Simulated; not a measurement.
# AlGeH3F: results and run times by method

AlGeH3F (SMILES [F][AlH][GeH2]) has 6 atoms, and is taken here as neutral and with spin multiplicity 2. A run at the CCSD(T)/def2-SVP level (79 basis functions) finished in 15 s, on 1 thread of an Intel Xeon Platinum 8259CL (Cascade Lake).

Neighbour distances: Al–Ge 2.43 Å, Al–F 1.66 Å, Ge–H 1.55 Å, Al–H 1.58 Å. Single points, run with an electronic-structure code. Settings: unrestricted. Each one ran with 1 thread of an Intel Xeon Platinum 8259CL (Cascade Lake).

| Method | Basis | Energy (hartree) | Correlation energy (hartree) | Dipole (D) | Wall time | Notes |
| --- | --- | --- | --- | --- | --- | --- |
| PBE0 | def2-TZVPD (164 functions) | −2420.69700 | – | 1.49 | 11 s | also forces |
| MP2 | def2-TZVPP (163 functions) | −2419.14457 | −0.56663 | – | 6.9 s | 15 frozen orbitals |
| CCSD(T) | def2-SVP (79 functions) | −2418.59298 | −0.49548 | – | 15 s | 15 frozen orbitals |

No ratio to PBE0/def2-TZVPD is drawn for MP2/def2-TZVPP or CCSD(T)/def2-SVP, since the runs differ in settings.

Another geometry was used too. Neighbour distances: Al–Ge 2.41 Å, Al–F 1.67 Å, Ge–H 1.54 Å, Al–H 1.57 Å. Single points, run with an electronic-structure code. Settings: def2-TZVP (134 functions); unrestricted. Each one ran with 1 thread of an Arm Neoverse V1.

| Method | Energy (hartree) | Wall time |
| --- | --- | --- |
| PBE | −2420.61693 | 5.4 s |
| HF | −2418.57696 | 3.6 s |

No ratio is drawn from the two times, because of searches for a lower state.

The CCSD(T)/def2-SVP run was launched with `dft run input.yaml --threads 1 --pin off --max-ram 2610MiB --events-out events.jsonl --progress --plain --runs-dir runs`.

Times are wall-clock times, each measured once on a shared host, where other jobs can slow it. The program was a development build of December 2026, and later builds may differ in speed. Unless noted, its times include a search for a lower state from other starts. Results belong to these settings; their convergence is not shown here.
